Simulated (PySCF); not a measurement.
# C3H4FNO2Si at 2 levels of theory: results, times and hardware

C3H4FNO2Si (SMILES N#CC(F)C(=O)O[SiH3]) has 12 atoms, and is taken here as neutral and with spin multiplicity 1. An NMR calculation at the PBE0/pcSseg-1 level (163 basis functions) finished in 15 s in PySCF, on 1 thread of an Arm Neoverse V2. Every run below took under a minute.

Neighbour distances include: Si–O 1.68 Å, C–F 1.37 Å, C–O 1.20 to 1.30 Å, C–N 1.14 Å. NMR calculations with field gradients, computed with PySCF 2.14.0 (with in-house routines). Settings: density fitting. Each one ran with 1 thread of an Arm Neoverse V2.

| Method | Basis | Mean C shielding (ppm) | Mean H shielding (ppm) | HOMO–LUMO gap (eV) | Wall time | Notes |
| --- | --- | --- | --- | --- | --- | --- |
| BP86 | MINI (48 functions) | 140.5 | 26.09 | 4.44 | 6.5 s | also a triplet excitation |
| PBE0 | pcSseg-1 (163 functions) | 64.5 | 26.59 | 7.74 | 15 s |  |

No cost ratio is given, since the runs differ in settings.

Times are wall-clock times, each measured once on a shared host, where other jobs can slow it. Results belong to these settings; their convergence is not shown here.
